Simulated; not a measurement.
# PNHF: results and run times by method

PNHF (SMILES [F-].[NH+]#P) has 4 atoms, and is taken here as neutral and with spin multiplicity 1. A run at the r²SCAN-D4/def2-SVP level (51 basis functions) finished in 3.6 s, on 1 thread of an Intel Xeon at 2.5 GHz (Skylake/Cascade Lake). Every run below took under ten seconds.

Neighbour distances: P–N 1.48 Å, N–H 1.00 Å. No bond of normal length joins F and PNH, which come within 1.94 Å. Single points, computed with an electronic-structure code. Each one ran with 1 thread of an Intel Xeon at 2.5 GHz (Skylake/Cascade Lake).

| Method | Basis | Energy (hartree) | Wall time | Notes |
| --- | --- | --- | --- | --- |
| r²SCAN-D4 | def2-SVP (51 functions) | −496.09481 | 3.6 s | no search from other starts |
| HF | STO-3G (20 functions) | −489.00031 | 1.4 s |  |

No ratio is drawn from the two times, since the runs differ in settings. A busy host probably lengthened the run of r²SCAN-D4/def2-SVP.

The r²SCAN-D4/def2-SVP run was launched with `dft run input.yaml --threads 1 --pin off --max-ram 2610MiB --events-out events.jsonl --progress --plain --runs-dir runs`.

Each time is the wall time of a single run on a host shared with other jobs, which makes it rough. The program was a development build of December 2026, and later builds may differ in speed. Unless noted, its times include a search for a lower state from other starts. Results belong to these settings; their convergence is not shown here.
